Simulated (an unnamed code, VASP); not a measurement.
# What PBE and r²SCAN cost for ErO

The system is a crystal of composition ErO. A run at the r²SCAN+U level (2 atoms, 7×7×7 k mesh) needed 4.0 min in VASP, with 1 MPI rank on an Intel Xeon Platinum 8559C (Emerald Rapids).

Starting cell: 2 atoms, space group Fm-3m, edges of 3.365 Å, angles of 60°, 13.48 Å³ per atom. Relaxation of cell and atoms, run with the unnamed code. Further output: fields on a grid. Settings: plane waves to 770 eV with PAW (another set); a 20×20×20 k mesh; no spin polarisation; PBE. Result: relaxed volume 13.43 Å³/atom, no gap.

Another cell: 2 atoms, space group Fm-3m, edges of 3.260 Å, angles of 60°, 12.25 Å³ per atom. Single point with populations and fields on a grid, computed with VASP 6.6.1. Settings: plane waves to 800 eV with PAW (Er, O); a 7×7×7 k mesh; spin-polarised. r²SCAN+U (U = 1 eV on Er) took 4.0 min with 1 MPI rank on an Intel Xeon Platinum 8559C (Emerald Rapids). Result: no gap, pressure 19.0 GPa, net moment 2.42 μB.

The time of r²SCAN+U includes a first step with PBE, which took 71 s.

Each step of the r²SCAN+U run was launched with `mpirun -np 1 vasp_std > vasp.out`.

Each time is the wall time of a single run on a host shared with other jobs, which makes it rough. The unnamed code was a development build of December 2026. Some runs may not have reached the lowest state. Results belong to these settings; their convergence is not shown here.
